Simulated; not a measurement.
# C13H14Hf at 3 levels of theory: results, times and hardware

C13H14Hf has 28 atoms, and is taken here with a charge of −1 and with spin multiplicity 2. A run at the PBE0-D4/def2-SVP level (284 basis functions) took 50 s, on 4 threads of an Arm Neoverse V1. Every run below took under a minute.

Neighbour distances: Hf–C 2.32 to 2.52 Å, C–C 1.43 to 1.50 Å, C–H 1.10 to 1.11 Å. Single points, run with an electronic-structure code. Settings: def2-SVP (284 functions); unrestricted; no search from other starts; core potential. Each one ran with 4 threads of an Arm Neoverse V1.

| Method | Energy (hartree) | Wall time | Notes |
| --- | --- | --- | --- |
| PBE-D4 | −550.89198 | 19 s | started from an earlier run |
| r²SCAN-D4 | −551.22790 | 31 s | started from an earlier run |
| PBE0-D4 | −550.91865 | 50 s |  |

No ratio to PBE-D4 is drawn for r²SCAN-D4 or PBE0-D4, because of different settings or a start from an earlier run. The highest filled level lies above zero in at least one run, where the extra charge is then held only by the finite basis.

The PBE0-D4 run was launched with `dft run in.yaml --threads 4 --pin off --events-out ev --progress --plain --max-ram 6963MiB`.

Times are wall-clock times, each measured once on a shared host, where other jobs can slow it. The times of the program are those of a development build of December 2026. The results hold for the settings shown, and need not be converged.
